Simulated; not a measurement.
# What PBEsol and r²SCAN cost for BePtTe3

The system is a crystal of composition BePtTe3. A relaxation of cell and atoms at the r²SCAN+rVV10 level (5 atoms, 8×8×8 k mesh) took 2.4 min, on 2 threads of an Intel Xeon Platinum 8488C (Sapphire Rapids). Every run below took under five minutes.

Starting cell: 5 atoms, space group I-4m2, edges of 9.202 Å, angles of 156.9°, 156.9° and 32.9°, 23.94 Å³ per atom. Relaxation of cell and atoms, run with an electronic-structure code. Settings: plane waves to 500 eV with PAW; an 8×8×8 k mesh; no spin polarisation. r²SCAN+rVV10 took 2.4 min on 2 threads of an Intel Xeon Platinum 8488C (Sapphire Rapids). Result: relaxed volume 24.90 Å³/atom, no gap.

Starting cell: 5 atoms, space group I-4m2, edges of 6.852 Å, angles of 138.9°, 138.9° and 59.5°, 27.52 Å³ per atom. Relaxation of cell and atoms, computed with an electronic-structure code. Settings: plane waves to 420 eV with PAW; a 6×6×6 k mesh; no spin polarisation. PBEsol took 1.7 min on 2 threads of an Intel Xeon Platinum 8488C (Sapphire Rapids). Result: relaxed volume 23.94 Å³/atom, no gap.

The r²SCAN+rVV10 run was launched with `dft run input.yaml --threads 2 --pin off --max-ram 2211MiB --backend cpu --events-out ev --progress --plain --runs-dir out`.

Times are wall-clock times, each measured once on a shared host, where other jobs can slow it. The program was a development build of December 2026, and later builds may differ in speed. The results hold for the settings shown, and need not be converged.
